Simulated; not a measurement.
# Timings for ZnS: PBE, r²SCAN and more

The system is a periodic cell of composition ZnS. A run at the r²SCAN level (36 atoms, 8×8×1 k mesh) took 4.5 min, on 1 thread of an Intel Xeon 6975P-C (Granite Rapids). Every run below took under five minutes.

Cell: 36 atoms, space group P3m1, edges of 3.807, 3.807 and 56.058 Å, angles of 90°, 90° and 120°, 19.55 Å³ per atom. Single points with forces, stress, populations and field gradients, run with an electronic-structure code. Settings: an 8×8×1 k mesh; no spin polarisation. Hardware for each run: 1 thread of an Intel Xeon 6975P-C (Granite Rapids).
- LDA (plane waves to 420 eV with PAW): 2.7 min; gap 1.91 eV, pressure −3.9 GPa, largest force 0.016 eV/Å
- PBE (plane waves to 420 eV with PAW; also fields on a grid): 2.7 min; gap 2.16 eV, pressure 2.3 GPa, largest force 0.016 eV/Å
- r²SCAN (plane waves to 500 eV with PAW): 4.5 min; gap 2.72 eV, pressure 0.1 GPa, largest force 0.016 eV/Å

No ratio to PBE is drawn for r²SCAN, since the runs differ in settings.

The r²SCAN run was launched with `dft run input.yaml --threads 1 --pin off --max-ram 3072MiB --backend cpu --events-out ev --progress --plain --runs-dir out`.

Times are wall-clock times, each measured once on a shared host, where other jobs can slow it. The program was a development build of December 2026, and later builds may differ in speed. Gaps are read on the k mesh, which can miss the band edges. The results hold for the settings shown, and need not be converged.
